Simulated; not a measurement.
Timings for Si46C48As: PBEsol and HSE06

The system is a supercell of composition Si46C48As with a charge of +1 per cell. A run at the HSE06 level (95 atoms, 1×1×1 shifted k mesh) finished in 31 s, on one NVIDIA H100 GPU and 4 threads of an AMD EPYC 7R13 (Zen 3). Every run below took under a minute.

Cell: 95 atoms, edges of 9.234, 10.663 and 10.076 Å, angles of 90°, 10.44 Å³ per atom. Single point with forces, populations, fields on a grid and analysis of states, run with an electronic-structure code. Settings: plane waves to 420 eV with PAW; a 1×1×1 shifted k mesh; no spin polarisation; symmetry off. HSE06 took 31 s on one NVIDIA H100 GPU and 4 threads of an AMD EPYC 7R13 (Zen 3). Result: largest force 0.278 eV/Å.

At one k point in this cell, the results of HSE06 may be off.

Starting cell: 95 atoms, edges of 9.234, 10.663 and 10.076 Å, angles of 90°, 10.44 Å³ per atom. Its atoms' positions may differ from those above. Relaxation of the atoms, run with an electronic-structure code. Further output: populations and fields on a grid. Settings: plane waves to 420 eV with PAW; a 1×1×1 shifted k mesh; no spin polarisation; symmetry off. PBEsol took 9.8 s on one NVIDIA H100 GPU and 4 threads of an AMD EPYC 7R13 (Zen 3). Result: gap 0.16 eV.

The HSE06 run was launched with:
    dft run in.yaml --threads 4 --pin off --max-ram 42750MiB --runs-dir r --events-out ev --progress --plain --backend cuda --devices 0, --max-vram 37GiB

Times are wall-clock times, each measured once on a host shared with other jobs, which makes it rough. Other jobs may have used the GPU too. The times of the program are those of a development build of December 2026. Gaps lie between the cell's highest filled and lowest empty level on the k mesh. The results hold for the settings shown, and need not be converged.
